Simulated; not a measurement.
How long does r²SCAN take for BeGaBSi?

BeGaBSi (SMILES [Be][B][Si][Ga]) has 4 atoms, and is taken here as neutral and with spin multiplicity 3, which need not be its ground state. A run at the r²SCAN-D4/def2-SVP level (73 basis functions) took 15 s, on 1 thread of an Arm Neoverse N1. Every run below took under a minute.

Neighbour distances: Ga–Si 2.46 Å, B–Si 1.86 Å, Be–B 1.66 Å. Single points, run with an electronic-structure code. Settings: unrestricted. Each run used 1 thread of an Arm Neoverse N1.

Method     Basis                    Energy (hartree)  Wall time  Notes
r²SCAN-D4  def2-SVP (73 functions)  −2253.31214       15 s       no search from other starts
HF         STO-3G (37 functions)    −2225.19854       29 s

No ratio is drawn from the two times, since the runs differ in settings. ⟨S²⟩ of the unrestricted determinant reaches 3.83, against 2.00 for a pure spin state.

The r²SCAN-D4/def2-SVP run was launched with:
    dft run input.yaml --threads 1 --pin off --max-ram 2610MiB --events-out events.jsonl --progress --plain --runs-dir runs

Times are wall-clock times, each measured once on a shared host, where other jobs can slow it. The program was a development build of December 2026, and later builds may differ in speed. Unless noted, its times include a search for a lower state from other starts. Results belong to these settings; their convergence is not shown here.
